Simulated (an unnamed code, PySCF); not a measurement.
# How long does PBE0 take for C5H2N2O2?

C5H2N2O2 (SMILES N#CC1(C#N)CC(=O)O1) has 11 atoms, and is taken here as neutral and with spin multiplicity 1. An NMR calculation at the PBE0/pcSseg-1 level (163 basis functions) took 17 s in PySCF, on 1 thread of an Arm Neoverse V2.

Neighbour distances: C–O 1.18 to 1.45 Å, C–N 1.14 Å, C–C 1.45 to 1.55 Å, C–H 1.09 Å. NMR calculations, run with PySCF 2.14.0 (with in-house routines). Settings: density fitting. Each one ran with 1 thread of an Arm Neoverse V2.

| Method | Basis | Mean C shielding (ppm) | Mean H shielding (ppm) | HOMO–LUMO gap (eV) | Wall time | Notes |
| --- | --- | --- | --- | --- | --- | --- |
| LDA | 6-31++G** (174 functions) | 98.2 | 26.70 | 4.79 | 10 s | continuum solvent, chloroform |
| PBE0 | pcSseg-1 (163 functions) | 85.0 | 27.62 | 7.51 | 17 s | also field gradients |

No ratio is drawn from the two times, since the runs differ in settings.

Neighbour distances: C–O 1.18 to 1.45 Å, C–N 1.14 Å, C–C 1.45 to 1.55 Å, C–H 1.09 Å. Single point, run with the unnamed code. Settings: def2-SVP (136 functions); no search from other starts. r²SCAN-D4 result: energy −451.02457 hartree.

The r²SCAN-D4/def2-SVP run was launched with `dft run input.yaml --threads 4 --pin off --max-ram 7830MiB --events-out events.jsonl --progress --plain --runs-dir runs`.

Each time is the wall time of a single run on a host shared with other jobs, which makes it rough. The unnamed code was a development build of December 2026. The results hold for the settings shown, and need not be converged.
